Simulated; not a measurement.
# What PBE and PBE0 cost for C22H61O20Sn12

C22H61O20Sn12 has 115 atoms, and is taken here with a charge of +3 and with spin multiplicity 3, which need not be its ground state. A run at the PBE0-D4/def2-SVP level (1205 basis functions) needed 57 s, on one NVIDIA H100 GPU and 11 threads of an AMD EPYC 7R13 (Zen 3). Every run below took under a minute.

Neighbour distances include: Sn–Sn 3.15 to 3.43 Å, Sn–O 2.04 to 2.25 Å, Sn–C 2.15 Å, C–C 1.52 Å. Single points, computed with an electronic-structure code. Settings: def2-SVP (1205 functions); unrestricted; no search from other starts; density fitting; core potential. Hardware for each run: one NVIDIA H100 GPU and 11 threads of an AMD EPYC 7R13 (Zen 3).

| Method | Energy (hartree) | Wall time | Notes |
| --- | --- | --- | --- |
| PBE-D4 | −4946.76785 | 22 s | started from an earlier run |
| PBE0-D4 | −4946.95132 | 57 s |  |

No cost ratio is given, since the runs differ in settings.

The PBE0-D4 run was launched with `dft run in.yaml --threads 11 --pin off --events-out ev --progress --plain --max-ram 174080MiB --backend cuda --devices 0, --max-vram 75GiB`.

Each time is the wall time of a single run on a host shared with other jobs, which makes it rough. The program was a development build of December 2026, and later builds may differ in speed. Results belong to these settings; their convergence is not shown here.
